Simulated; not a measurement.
# The cost of calculations on C6H4S2

C6H4S2 (SMILES C#Cc1cc(S)cs1) has 12 atoms, and is taken here as neutral and with spin multiplicity 1. A run at the CCSD(T)/def2-SVP level (140 basis functions) took 43 s, on 2 threads of an Arm Neoverse V2. Every run below took under a minute.

Neighbour distances: C–S 1.72 to 1.78 Å, C–C 1.21 to 1.43 Å, S–H 1.35 Å, C–H 1.07 to 1.09 Å. Single points, run with an electronic-structure code. Each run used 2 threads of an Arm Neoverse V2.
- MP2 (def2-TZVPP, 326 functions; 16 frozen orbitals): 17 s; energy −1025.89439 hartree, correlation energy −1.27846 hartree
- CCSD(T) (def2-SVP, 140 functions; 16 frozen orbitals): 43 s; energy −1025.21029 hartree, correlation energy −1.12832 hartree

No ratio is drawn from the two times, since the runs differ in settings.

Another geometry was used too. Neighbour distances: C–S 1.72 to 1.76 Å, C–C 1.20 to 1.41 Å, S–H 1.33 Å, C–H 1.05 to 1.08 Å. Single point, run with an electronic-structure code. Settings: def2-SVP (140 functions); no search from other starts. r²SCAN-D4 took 3.6 s on 2 threads of an Arm Neoverse V2. Result: energy −1026.73991 hartree, HOMO–LUMO gap 3.45 eV.

The CCSD(T)/def2-SVP run was launched with `dft run input.yaml --threads 2 --pin off --max-ram 5220MiB --events-out events.jsonl --progress --plain --runs-dir runs`.

Times are wall-clock times, each measured once on a host shared with other jobs, which makes it rough. The times of the program are those of a development build of December 2026. Unless noted, its times include a search for a lower state from other starts. Results belong to these settings; their convergence is not shown here.
